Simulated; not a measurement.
# CH3SeSi at 6 levels of theory: results, times and hardware

CH3SeSi has 6 atoms, and is taken here with a charge of −1 and with spin multiplicity 1. A run at the CCSD(T)/def2-TZVPPD level (193 basis functions) needed 84 s, on 2 threads of an Arm Neoverse V2.

Neighbour distances: C–Se 1.83 Å, Si–C 1.79 Å, Si–H 1.50 to 1.51 Å, C–H 1.09 Å. Single points, computed with an electronic-structure code. Settings: def2-TZVPPD (193 functions). Hardware for each run: 2 threads of an Arm Neoverse V2.
- PBE-D4: 2.4 s; energy −2730.42499 hartree
- r²SCAN-D4: 5.5 s; energy −2730.91849 hartree
- B3LYP-D4: 4.0 s; energy −2731.05020 hartree
- PBE0-D4: 3.8 s; energy −2730.52446 hartree, HOMO–LUMO gap 3.14 eV
- ωB97M-V: 14 s; energy −2730.79235 hartree
- CCSD(T) (15 frozen orbitals): 84 s; energy −2729.00733 hartree, correlation energy −0.63178 hartree

On like hardware and at like settings, r²SCAN-D4 took about 2.3 times as long as PBE-D4, ωB97M-V about 5.9 times and CCSD(T) about 35 times.

The CCSD(T) run was launched with `dft run in.yaml --threads 2 --pin off --events-out ev --progress --plain --max-ram 4352MiB`.

Each time is the wall time of a single run on a shared host, where other jobs can slow it. The times of the program are those of a development build of December 2026. Unless noted, its times include a search for a lower state from other starts. The results hold for the settings shown, and need not be converged.
